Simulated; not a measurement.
# What revPBE and PBE0-DH cost for CH4ClNSi

CH4ClNSi has 8 atoms, and is taken here with a charge of −1 and with spin multiplicity 2. A run at the PBE0-DH/aug-cc-pVDZ level (136 basis functions) needed 30 s, on 2 threads of an Arm Neoverse V2. Every run below took under a minute.

Neighbour distances include: C–Cl 1.69 Å, Si–N 1.71 Å, C–N 1.22 Å, Si–H 1.46 to 1.53 Å. The geometry need not be a minimum. Single point, run with an electronic-structure code. Settings: x2c-TZVPPall (202 functions); restricted open-shell. revPBE took 12 s on 2 threads of an Arm Neoverse V2. Result: energy −846.87397 hartree.

Another geometry was used too. Neighbour distances include: C–Cl 1.78 Å, Si–N 1.82 Å, C–N 1.21 Å, Si–H 1.46 to 1.51 Å. The geometry need not be a minimum. Single point with forces, run with an electronic-structure code. Settings: aug-cc-pVDZ (136 functions); unrestricted. PBE0-DH (12 frozen orbitals) took 30 s on 2 threads of an Arm Neoverse V2. Result: energy −844.50009 hartree.

The PBE0-DH/aug-cc-pVDZ run was launched with `dft run in.yaml --threads 2 --pin off --events-out ev --progress --plain --max-ram 4352MiB`.

Each time is the wall time of a single run on a shared host, where other jobs can slow it. The program was a development build of December 2026, and later builds may differ in speed. Unless noted, its times include a search for a lower state from other starts. The results hold for the settings shown, and need not be converged.
